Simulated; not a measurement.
How long does CCSDT(Q) take for CHAlCl?

CHAlCl has 4 atoms, and is taken here with a charge of +1 and with spin multiplicity 1. A run at the CCSDT(Q)/cc-pVDZ level (55 basis functions) finished in 20 s, on 1 thread of an Arm Neoverse V1. Every run below took under a minute.

Neighbour distances: C–Cl 1.73 Å, Al–C 1.98 Å, C–H 1.09 Å. Single points, run with an electronic-structure code. Settings: cc-pVDZ (55 functions). Hardware for each run: 1 thread of an Arm Neoverse V1.

Method     Energy (hartree)  Correlation energy (hartree)  Wall time  Notes
LDA        −738.04361        –                             7.5 s      unrestricted
PBE        −740.58374        –                             16 s       unrestricted
r²SCAN     −740.87253        –                             35 s       unrestricted; also forces
HF         −739.52766        –                             3.5 s      unrestricted
B3LYP      −740.98976        –                             20 s       unrestricted
CAM-B3LYP  −740.93864        –                             19 s       unrestricted
PBE0       −740.64012        –                             21 s       unrestricted; also forces
B2PLYP     −740.64617        –                             23 s       11 frozen orbitals; unrestricted
MP2        −739.79520        −0.28983                      1.4 s      11 frozen orbitals; also forces
RPA@PBE    −739.99868        −0.51385                      21 s       11 frozen orbitals; unrestricted
CCSD(T)    −739.84893        −0.34356                      3.6 s      11 frozen orbitals; also forces
CCSDT(Q)   −739.85131        −0.34593                      20 s       11 frozen orbitals

No ratio to PBE is drawn for the higher levels, because of different settings or searches for a lower state. ⟨S²⟩ of the unrestricted determinant reaches 1.02, against 0.00 for a pure spin state. CCSDT(Q) lies 2.38 millihartree below CCSD(T).

The CCSDT(Q) run was launched with:
    dft run in.yaml --threads 1 --pin off --events-out ev --progress --plain --max-ram 2393MiB

Times are wall-clock times, each measured once on a host shared with other jobs, which makes it rough. The times of the program are those of a development build of December 2026. Unless noted, its times include a search for a lower state from other starts. Results belong to these settings; their convergence is not shown here.
